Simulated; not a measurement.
Mo3Si at 2 levels of theory: results, times and hardware

The system is a crystal of composition Mo3Si. A relaxation of cell and atoms at the r²SCAN level (4 atoms, 4×4×4 k mesh) finished in 22 s, on 1 thread of an Arm Neoverse V2. Every run below took under a minute.

Starting cell: 4 atoms, space group Pm-3m, edges of 4.036 Å, angles of 90°, 16.44 Å³ per atom. Relaxations of cell and atoms, computed with an electronic-structure code. Settings: a 4×4×4 k mesh; no spin polarisation.

Method  Basis        Relaxed volume (Å³/atom)  Gap (eV)  Wall time  Hardware
PBE     PAW, 420 eV  23.50                     none      6.5 s      1 thread, Intel Xeon 6975P-C (Granite Rapids)
r²SCAN  PAW, 500 eV  23.07                     none      22 s       1 thread, Arm Neoverse V2

No ratio is drawn from the two times, since the runs differ in hardware and settings.

The r²SCAN run was launched with:
    dft run input.yaml --threads 1 --pin off --max-ram 3072MiB --backend cpu --events-out ev --progress --plain --runs-dir out

Times are wall-clock times, each measured once on a host shared with other jobs, which makes it rough. The times of the program are those of a development build of December 2026. Results belong to these settings; their convergence is not shown here.
